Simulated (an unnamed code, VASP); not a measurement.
# Timings for MnH4O2Cl2: PBE and r²SCAN

The system is a crystal of composition MnH4O2Cl2. A run at the r²SCAN+U level (18 atoms, 4×4×3 k mesh) took 14 min in VASP, with 4 MPI ranks on an Intel Xeon Platinum 8488C (Sapphire Rapids).

Starting cell: 9 atoms, space group C2/m, edges of 5.835, 5.835 and 3.740 Å, angles of 97.8°, 97.8° and 97.9°, 13.71 Å³ per atom. Relaxation of cell and atoms, computed with the unnamed code. Further output: populations. Settings: plane waves to 420 eV with PAW; a 6×6×8 k mesh; spin-polarised; PBE. Result: relaxed volume 14.17 Å³/atom, gap 1.94 eV, net moment 5.00 μB.

Another cell: 18 atoms, space group C2/m, edges of 5.752, 5.752 and 7.382 Å, angles of 95.6°, 95.6° and 99.8°, 13.22 Å³ per atom. Single point with forces, stress and populations, run with VASP 6.6.1. Settings: plane waves to 660 eV with PAW (Cl, H, Mn_pv, O); a 4×4×3 k mesh; spin-polarised. r²SCAN+U (U = 2.7 eV on Mn) took 14 min with 4 MPI ranks on an Intel Xeon Platinum 8488C (Sapphire Rapids). Result: gap 4.74 eV, pressure 13.2 GPa, largest force 9.319 eV/Å.

The forces show that the atoms are well away from equilibrium. The time of r²SCAN+U includes a first step with PBE, which took 4.9 min.

Each step of the r²SCAN+U run was launched with `mpirun -np 4 vasp_std > vasp.out`.

Each time is the wall time of a single run on a host shared with other jobs, which makes it rough. Gaps are read on the k mesh, which can miss the band edges. Results belong to these settings; their convergence is not shown here.
